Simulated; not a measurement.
# Timings for CH4ClFOSi: r²SCANh and B97

CH4ClFOSi has 9 atoms, and is taken here with a charge of −1 and with spin multiplicity 2. A run at the B97/def2-SVPD level (149 basis functions) finished in 27 s, on 4 threads of an Arm Neoverse V1. Every run below took under a minute.

Neighbour distances include: Si–Cl 2.32 Å, Si–O 1.41 Å, C–F 1.28 Å, C–O 1.58 Å. The geometry need not be a minimum. Single point with forces, run with an electronic-structure code. Settings: def2-SVPD (149 functions); unrestricted. B97 took 27 s on 4 threads of an Arm Neoverse V1. Result: energy −964.32822 hartree.

Another geometry was used too. Neighbour distances include: Si–Cl 2.03 Å, Si–O 1.94 Å, C–F 1.43 Å, C–O 1.32 Å. The geometry need not be a minimum. Single point, computed with an electronic-structure code. Settings: def2-SVP (98 functions); unrestricted. r²SCANh took 4.0 s on 4 threads of an Arm Neoverse V1. Result: energy −964.66797 hartree.

The B97/def2-SVPD run was launched with `dft run in.yaml --threads 4 --pin off --events-out ev --progress --plain --max-ram 10444MiB`.

Times are wall-clock times, each measured once on a host shared with other jobs, which makes it rough. The program was a development build of December 2026, and later builds may differ in speed. Unless noted, its times include a search for a lower state from other starts. Results belong to these settings; their convergence is not shown here.
